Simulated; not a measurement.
The cost of calculations on C4H4BrFO

C4H4BrFO (SMILES FC1OC=CC1Br) has 11 atoms, and is taken here as neutral and with spin multiplicity 1. A run at the CCSD(T)/def2-SVP level (136 basis functions) took 38 s, on 4 threads of an Arm Neoverse V1. Every run below took under a minute.

Neighbour distances include: C–Br 1.97 Å, C–F 1.36 Å, C–O 1.36 to 1.40 Å, C–C 1.34 to 1.54 Å. Single points, computed with an electronic-structure code. Each one ran with 4 threads of an Arm Neoverse V1.

Method   Basis                       Energy (hartree)  Correlation energy (hartree)  Wall time  Notes
MP2      def2-TZVPP (290 functions)  −2902.01568       −1.39292                      13 s       15 frozen orbitals
CCSD(T)  def2-SVP (136 functions)    −2901.10649       −1.18934                      38 s       15 frozen orbitals

No cost ratio is given, since the runs differ in settings.

Another geometry was used too. Neighbour distances include: C–Br 1.97 Å, C–F 1.38 Å, C–O 1.37 to 1.39 Å, C–C 1.33 to 1.54 Å. Single point, run with an electronic-structure code. Settings: def2-SVP (136 functions); no search from other starts. r²SCAN-D4 took 2.2 s on 4 threads of an Arm Neoverse V1. Result: energy −2903.29103 hartree.

The CCSD(T)/def2-SVP run was launched with:
    dft run input.yaml --threads 4 --pin off --max-ram 7830MiB --events-out events.jsonl --progress --plain --runs-dir runs

Times are wall-clock times, each measured once on a shared host, where other jobs can slow it. The times of the program are those of a development build of December 2026. Unless noted, its times include a search for a lower state from other starts. The results hold for the settings shown, and need not be converged.
